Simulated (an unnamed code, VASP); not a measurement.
# How long does PBE0 take for AuAl?

The system is a crystal of composition AuAl. A relaxation of cell and atoms at the PBE0 level (2 atoms, 4×4×4 k mesh) took 26 min in VASP, with 1 MPI rank on an Intel Xeon Platinum 8488C (Sapphire Rapids).

Starting cell: 2 atoms, space group Pm-3m, edges of 3.224 Å, angles of 90°, 16.75 Å³ per atom. Relaxations of cell and atoms, run with VASP 6.6.1. Settings: no spin polarisation.

| Method | Basis | k mesh | Relaxed volume (Å³/atom) | Gap (eV) | Wall time | Hardware |
| --- | --- | --- | --- | --- | --- | --- |
| LDA | PAW (Al, Au), 500 eV | 14×14×14 | 15.66 | none | 27 s | 1 MPI rank, Intel Xeon |
| r²SCAN | PAW (Al, Au), 550 eV | 7×7×7 | 16.05 | none | 74 s | 1 MPI rank, Intel Xeon |
| PBE0 | PAW (Al, Au), 500 eV | 4×4×4 | 15.96 | none | 26 min | 1 MPI rank, Intel Xeon Platinum 8488C (Sapphire Rapids) |

No ratio to LDA is drawn for r²SCAN or PBE0, since the runs differ in hardware or settings. The times of r²SCAN and PBE0 include a first relaxation with PBE, which took 14 s and 5.9 s.

The cell is the same as at the start above. Single points with forces and stress, run with the unnamed code. Settings: no spin polarisation.

| Method | Basis | k mesh | Gap (eV) | Pressure (GPa) | Notes |
| --- | --- | --- | --- | --- | --- |
| PBE | PAW, 420 eV | 6×6×6 | none | −0.7 |  |
| r²SCAN | PAW, 500 eV | 8×8×8 | none | −4.9 | also bands on a path and band characters |
| HF | PAW, 420 eV | 4×4×4 | none | 0.6 |  |
| PBE0 | PAW, 420 eV | 4×4×4 | none | −6.1 |  |

No ratio to PBE is drawn for r²SCAN or PBE0, since the runs differ in hardware and settings.

Each step of the PBE0 (VASP) run was launched with `mpirun -np 1 vasp_std > vasp.out`.

Each time is the wall time of a single run on a shared host, where other jobs can slow it. The 4×4×4 mesh is coarse, and a denser one would cost more. The results hold for the settings shown, and need not be converged.
